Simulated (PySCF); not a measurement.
The cost of calculations on C3H4F4O

C3H4F4O (SMILES COC(F)C(F)(F)F) has 12 atoms, and is taken here as neutral and with spin multiplicity 1. An NMR calculation at the PBE0/pcSseg-1 level (156 basis functions) took 19 s in PySCF, on 1 thread of an Intel Xeon Platinum 8488C (Sapphire Rapids).

Neighbour distances: C–F 1.33 to 1.38 Å, C–O 1.35 to 1.42 Å, C–C 1.54 Å, C–H 1.09 to 1.11 Å. NMR calculations, run with PySCF 2.14.0 (with in-house routines). Settings: density fitting.

Method   Basis                         Mean C shielding (ppm)  Mean H shielding (ppm)  HOMO–LUMO gap (eV)  Wall time  Hardware                                               Notes
LC-ωPBE  def2-SVPD (207 functions)     102.9                   27.67                   14.19               40 s       1 thread, Intel Xeon Platinum 8488C (Sapphire Rapids)
PBE0     pcSseg-1 (156 functions)      87.2                    27.46                   10.37               19 s       1 thread, Intel Xeon Platinum 8488C (Sapphire Rapids)  also field gradients
ωB97X-D  aug-pcSseg-1 (244 functions)  86.6                    27.46                   11.86               41 s       1 thread, Arm Neoverse V1

No ratio to LC-ωPBE/def2-SVPD is drawn for PBE0/pcSseg-1 or ωB97X-D/aug-pcSseg-1, since the runs differ in hardware or settings.

Each time is the wall time of a single run on a shared host, where other jobs can slow it. The results hold for the settings shown, and need not be converged.
